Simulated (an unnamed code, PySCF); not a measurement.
# How long does CCSD(T) take for C4H5Br?

C4H5Br (SMILES C=CC=CBr) has 10 atoms, and is taken here as neutral and with spin multiplicity 1. A run at the CCSD(T)/def2-SVP level (113 basis functions) finished in 19 s in the unnamed code, on 2 threads of an Intel Xeon at 2.7 GHz.

Neighbour distances: C–Br 1.89 Å, C–C 1.33 to 1.44 Å, C–H 1.08 Å. TDDFT calculations with polarisability, run with PySCF 2.14.0 (with in-house routines). Settings: density fitting. Each run used 1 thread of an Arm Neoverse V1.

| Method | Basis | Lowest singlet excitation (eV) | HOMO–LUMO gap (eV) | Notes |
| --- | --- | --- | --- | --- |
| PW91 | def2-SVP (113 functions) | 4.85 | 3.70 | 3 singlets and 2 triplets |
| PBE0 | def2-SVPD (161 functions) | 5.23 | 5.56 | 6 singlets and 2 triplets; also fields on a grid |
| mPW1PW91 | cc-pVDZ (108 functions) | 5.70 | 5.65 | 1 singlet and 2 triplets; Tamm–Dancoff |

No ratio to PW91/def2-SVP is drawn for PBE0/def2-SVPD or mPW1PW91/cc-pVDZ, since the runs differ in settings.

Another geometry was used too. Neighbour distances: C–Br 1.89 Å, C–C 1.35 to 1.45 Å, C–H 1.09 to 1.10 Å. Single points, run with the unnamed code. Each run used 2 threads of an Intel Xeon at 2.7 GHz.

| Method | Basis | Energy (hartree) | Correlation energy (hartree) | Wall time | Notes |
| --- | --- | --- | --- | --- | --- |
| MP2 | def2-TZVPP (242 functions) | −2727.73210 | −0.92094 | 9.6 s | 13 frozen orbitals |
| CCSD(T) | def2-SVP (113 functions) | −2727.15399 | −0.83032 | 19 s | 13 frozen orbitals |

No cost ratio is given, since the runs differ in settings.

Neighbour distances: C–Br 1.89 Å, C–C 1.33 to 1.44 Å, C–H 1.08 Å. Single point, run with the unnamed code. Settings: def2-SVP (113 functions); no search from other starts. r²SCAN-D4 took 2.9 s on 2 threads of an Arm Neoverse V1. Result: energy −2729.01431 hartree, HOMO–LUMO gap 4.01 eV.

The CCSD(T)/def2-SVP run was launched with `dft run input.yaml --threads 2 --pin off --max-ram 4350MiB --events-out events.jsonl --progress --plain --runs-dir runs`.

Each time is the wall time of a single run on a shared host, where other jobs can slow it. The unnamed code was a development build of December 2026, and later builds may differ in speed. Unless noted, its times include a search for a lower state from other starts. The results hold for the settings shown, and need not be converged.
